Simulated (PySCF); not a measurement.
# C2H8NP at 9 levels of theory: results, times and hardware

C2H8NP has 12 atoms, and is taken here as neutral and with spin multiplicity 1. A run at the CCSD(T)/def2-TZVPP level (247 basis functions) needed 8.4 min in PySCF, on 2 threads of an AMD EPYC 9R45 (Zen 5). Every run below took under ten minutes.

Neighbour distances: P–N 1.70 Å, C–P 1.83 to 1.84 Å, N–H 1.01 Å, C–H 1.09 to 1.10 Å. Single points, computed with PySCF 2.14.0. Settings: def2-TZVPP (247 functions); density fitting. Each one ran with 2 threads of an AMD EPYC 9R45 (Zen 5).

| Method | Energy (hartree) | Correlation energy (hartree) | HOMO–LUMO gap (eV) | Dipole (D) | Wall time | Notes |
| --- | --- | --- | --- | --- | --- | --- |
| PBE-D4 | −476.87999 | – | 5.34 | 1.61 | 8.1 s |  |
| SVWN5 | −474.73710 | – | 5.27 | 1.66 | 6.9 s |  |
| r²SCAN-D4 | −477.10895 | – | 6.05 | 1.68 | 14 s |  |
| B3LYP-D4 | −477.25751 | – | 6.83 | 1.59 | 6.3 s |  |
| PBE0-D4 | −476.92972 | – | 7.32 | 1.67 | 6.3 s |  |
| ωB97M-V | −477.11951 | – | 10.99 | 1.60 | 41 s |  |
| PBE-QIDH | −476.81986 | – | – | – | 6.6 s | 8 frozen orbitals |
| MP2 | −476.39349 | −0.72903 | – | – | 1.5 s | 8 frozen orbitals |
| CCSD(T) | −476.47270 | −0.80824 | – | – | 8.4 min | 8 frozen orbitals |

On like hardware and at like settings, ωB97M-V took about 5.0 times as long as PBE-D4, PBE-QIDH about 0.82 times and CCSD(T) about 62 times. A ratio under one can come from fewer iterations or a quieter host. No ratio to PBE-D4 is drawn for MP2, because of a very short run. MP2 gives 90 % of the correlation energy of CCSD(T).

The CCSD(T) run was launched with `python input.py`.

Times are wall-clock times, each measured once on a host shared with other jobs, which makes it rough. The results hold for the settings shown, and need not be converged.
